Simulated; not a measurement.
# The cost of calculations on RuOF

RuOF has 3 atoms, and is taken here as neutral and with spin multiplicity 4, which need not be its ground state. A run at the CCSDT(Q)/def2-SVP level (59 basis functions) needed 60 s, on one NVIDIA H100 GPU and 2 threads of an AMD EPYC 7R13 (Zen 3). Every run below took under five minutes.

Neighbour distances: Ru–F 1.86 Å, Ru–O 1.66 Å. Single points, computed with an electronic-structure code. Settings: def2-SVP (59 functions); core potential.

| Method | Energy (hartree) | Correlation energy (hartree) | Wall time | Hardware | Notes |
| --- | --- | --- | --- | --- | --- |
| PBE | −269.64424 | – | 12 s | 1 thread, AMD EPYC 7R13 (Zen 3) | unrestricted |
| r²SCAN | −269.74368 | – | 27 s | 1 thread, AMD EPYC 7R13 (Zen 3) | unrestricted |
| HF | −268.22020 | – | 6.5 s | 1 thread, AMD EPYC 7R13 (Zen 3) | unrestricted |
| B3LYP | −269.79985 | – | 4.5 s | 1 thread, AMD EPYC 7R13 (Zen 3) | unrestricted |
| PBE0 | −269.57790 | – | 4.2 s | 1 thread, AMD EPYC 7R13 (Zen 3) | unrestricted |
| ωB97M-V | −269.62096 | – | 39 s | 1 thread, AMD EPYC 7R13 (Zen 3) | unrestricted |
| B2PLYP | −269.43253 | – | 7.5 s | 1 thread, AMD EPYC 7R13 (Zen 3) | 6 frozen orbitals; unrestricted |
| RPA@PBE | −269.00241 | −0.87187 | 14 s | 1 thread, AMD EPYC 7R13 (Zen 3) | 6 frozen orbitals; unrestricted |
| CCSD(T) | −268.80083 | −0.60900 | 59 s | 1 thread, AMD EPYC 7R13 (Zen 3) | 6 frozen orbitals; restricted open-shell |
| CCSDT(Q) | −268.80407 | −0.61223 | 60 s | 1 × NVIDIA H100 + 2 threads, AMD EPYC 7R13 (Zen 3) | 6 frozen orbitals; restricted open-shell |

No ratio to PBE is drawn for the higher levels, because of different hardware or settings or searches for a lower state. ⟨S²⟩ of the unrestricted determinant reaches 4.37, against 3.75 for a pure spin state. CCSDT(Q) lies 3.24 millihartree below CCSD(T). The T1 diagnostic reaches 0.046, so coupled cluster is less dependable here than usual.

The CCSDT(Q) run was launched with `dft run in.yaml --threads 2 --pin off --events-out ev --progress --plain --max-ram 24576MiB --backend cuda --devices 0, --max-vram 18GiB`.

Each time is the wall time of a single run on a shared host, where other jobs can slow it. Other jobs may have used the GPU too. The times of the program are those of a development build of December 2026. Unless noted, its times include a search for a lower state from other starts. The results hold for the settings shown, and need not be converged.
